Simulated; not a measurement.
# Timings for Ta23InO60: PBEsol and r²SCAN

The system is a supercell of composition Ta23InO60 with a charge of −1 per cell. A run at the r²SCAN level (84 atoms, 1×1×1 k mesh) took 4.5 s, on one NVIDIA H100 GPU and 4 threads of an AMD EPYC 7R13 (Zen 3). Every run below took under ten seconds.

Cell: 84 atoms, edges of 13.272, 13.272 and 10.709 Å, angles of 90°, 90° and 50.9°, 17.42 Å³ per atom. Single points with forces, computed with an electronic-structure code. Settings: a 1×1×1 k mesh; spin-polarised; total moment held. Each run used one NVIDIA H100 GPU and 4 threads of an AMD EPYC 7R13 (Zen 3).

| Method | Basis | Gap (eV) | Largest force (eV/Å) | Net moment (μB) | Wall time | Notes |
| --- | --- | --- | --- | --- | --- | --- |
| PBEsol | PAW (an earlier set), 420 eV | 0.08 | 0.054 | 1.00 | 3.1 s | started from an earlier run |
| r²SCAN | PAW (an earlier set), 500 eV | 0.21 | 0.570 | 1.00 | 4.5 s |  |

No ratio is drawn from the two times, since the runs differ in settings.

Times are wall-clock times, each measured once on a host shared with other jobs, which makes it rough. Other jobs may have used the GPU too. The program was a development build of December 2026, and later builds may differ in speed. With spin, its times can include a search for a lower state. Gaps lie between the cell's highest filled and lowest empty level on the k mesh. The results hold for the settings shown, and need not be converged.
